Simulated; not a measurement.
# The cost of calculations on YAu

The system is a crystal of composition YAu. A relaxation of cell and atoms at the r²SCAN level (4 atoms, 14×14×10 k mesh) took 8.0 min, on 1 thread of an Intel Xeon Platinum 8259CL (Cascade Lake). Every run below took under ten minutes.

Starting cell: 4 atoms, space group Cmcm, edges of 5.784, 5.784 and 4.641 Å, angles of 90°, 90° and 142.2°, 23.78 Å³ per atom. Relaxations of cell and atoms, computed with an electronic-structure code. Settings: no spin polarisation.
- LDA (plane waves to 420 eV with PAW; 8×8×6 mesh): 43 s on 2 threads of an Arm Neoverse V1; relaxed volume 22.37 Å³/atom, no gap
- PBE (plane waves to 420 eV with PAW; 14×14×10 mesh): 2.1 min on 1 thread of an Intel Xeon 6975P-C (Granite Rapids); relaxed volume 24.15 Å³/atom, no gap
- r²SCAN (plane waves to 500 eV with PAW; 14×14×10 mesh): 8.0 min on 1 thread of an Intel Xeon Platinum 8259CL (Cascade Lake); relaxed volume 23.79 Å³/atom, no gap

No ratio to PBE is drawn for r²SCAN, since the runs differ in hardware and settings.

The r²SCAN run was launched with `dft run input.yaml --threads 1 --pin off --max-ram 2560MiB --backend cpu --events-out ev --progress --plain --runs-dir out`.

Each time is the wall time of a single run on a host shared with other jobs, which makes it rough. The times of the program are those of a development build of December 2026. The results hold for the settings shown, and need not be converged.
